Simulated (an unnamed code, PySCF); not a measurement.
# The cost of calculations on VSeCl3

VSeCl3 (SMILES [Cl][V]([Cl])([Cl])=[Se]) has 5 atoms, and is taken here as neutral and with spin multiplicity 1. A run at the CCSD/def2-SVP level (117 basis functions) took 71 s in PySCF, on 1 thread of an Intel Xeon 6975P-C (Granite Rapids).

Neighbour distances: V–Se 2.15 Å, V–Cl 2.01 Å. Single points, computed with PySCF 2.14.0. Each one ran with 1 thread of an Intel Xeon 6975P-C (Granite Rapids).

| Method | Basis | Energy (hartree) | Correlation energy (hartree) | HOMO–LUMO gap (eV) | Dipole (D) | Wall time | Notes |
| --- | --- | --- | --- | --- | --- | --- | --- |
| HF | def2-SVP (117 functions) | −4720.36393 | – | 9.52 | 0.10 | 15 s | also forces |
| B3LYP | 6-31G* (120 functions) | −4725.97561 | – | 3.53 | 0.35 | 1.8 min | also forces |
| PBE0 | def2-SVP (117 functions) | −4724.52660 | – | 3.91 | 0.37 | 36 s | also forces |
| MP2 | STO-3G (63 functions) | −4671.02346 | −0.35802 | – | – | 7.8 s | 29 frozen orbitals; also forces |
| CCSD | def2-SVP (117 functions) | −4721.44287 | −1.07894 | – | – | 71 s | 29 frozen orbitals |

With matching settings and hardware, PBE0/def2-SVP took about 2.4 times as long as HF/def2-SVP. No ratio to HF/def2-SVP is drawn for B3LYP/6-31G*, MP2/STO-3G or CCSD/def2-SVP, since the runs differ in settings. The T1 diagnostic reaches 0.046, so coupled cluster is less dependable here than usual.

Neighbour distances at the start: V–Se 2.14 Å, V–Cl 2.14 Å. Geometry optimisations, computed with the unnamed code. Settings: def2-SVP (117 functions). Hardware for each run: 1 thread of an Intel Xeon Platinum 8375C (Ice Lake).

| Method | Energy (hartree) | Dipole (D) |
| --- | --- | --- |
| PBE-D4 | −4724.40587 | 0.31 |
| PBE0-D4 | −4724.54918 | 0.71 |

The CCSD/def2-SVP run was launched with `OMP_NUM_THREADS=1 python calc.py`.

Times are wall-clock times, each measured once on a host shared with other jobs, which makes it rough. The results hold for the settings shown, and need not be converged.
